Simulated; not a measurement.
# Timings for GaAl47N48: PBE, HSE06 and more

The system is a supercell of composition GaAl47N48 with a charge of −1 per cell. A run at the HSE06 level (96 atoms, 1×1×1 shifted k mesh) finished in 50 s, on one NVIDIA H100 GPU and 4 threads of an AMD EPYC 7R13 (Zen 3), building on an earlier run. Every run below took under a minute.

Cell: 96 atoms, edges of 10.842, 10.842 and 10.035 Å, angles of 90°, 90° and 120°, 10.64 Å³ per atom. Single points with forces, computed with an electronic-structure code. Settings: spin-polarised; total moment held. Hardware for each run: one NVIDIA H100 GPU and 4 threads of an AMD EPYC 7R13 (Zen 3).
- PBE (plane waves to 420 eV with PAW (an earlier set); 2×2×2 shifted mesh; started from an earlier run; also populations, field gradients and analysis of states): 18 s; no gap, largest force 0.077 eV/Å, net moment 1.00 μB
- r²SCAN (plane waves to 500 eV with PAW (an earlier set); 1×1×1 shifted mesh): 4.8 s; gap 0.07 eV, largest force 0.050 eV/Å, net moment 1.00 μB
- HSE06 (plane waves to 420 eV with PAW (an earlier set); 1×1×1 shifted mesh; started from an earlier run; also populations, field gradients and analysis of states): 50 s; gap 0.30 eV, largest force 0.055 eV/Å, net moment 1.00 μB

No ratio to PBE is drawn for r²SCAN or HSE06, since the runs differ in settings. At one k point in this cell, the results of HSE06 may be off.

Each time is the wall time of a single run on a host shared with other jobs, which makes it rough. Other jobs may have used the GPU too. The program was a development build of December 2026, and later builds may differ in speed. With spin, its times can include a search for a lower state. Gaps lie between the cell's highest filled and lowest empty level on the k mesh. The results hold for the settings shown, and need not be converged.
